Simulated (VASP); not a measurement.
# Na3Hg at 2 levels of theory: results, times and hardware

The system is a crystal of composition Na3Hg. A run at the r²SCAN level (4 atoms, 10×10×10 k mesh) finished in 16 min in VASP, with 1 MPI rank on an Intel Xeon.

Cell: 4 atoms, space group I4/mmm, edges of 5.768 Å, angles of 129.7°, 129.7° and 73.9°, 27.69 Å³ per atom. Single points with forces and stress, run with VASP 6.6.1. Settings: no spin polarisation.
- PBE (plane waves to 520 eV with PAW (Hg, Na_pv); 8×8×8 mesh; also fields on a grid): 94 s with 1 MPI rank on an Intel Xeon 6975P-C (Granite Rapids); no gap, pressure 0.7 GPa
- r²SCAN (plane waves to 550 eV with PAW (Hg, Na_pv); 10×10×10 mesh): 16 min with 1 MPI rank on an Intel Xeon; no gap, pressure 0.0 GPa

No ratio is drawn from the two times, since the runs differ in hardware and settings. The time of r²SCAN includes a first step with PBE, which took 3.9 min. A busy host probably lengthened the run of PBE.

Each step of the r²SCAN run was launched with `mpirun -np 1 vasp_std > vasp.out`.

Each time is the wall time of a single run on a shared host, where other jobs can slow it. Results belong to these settings; their convergence is not shown here.
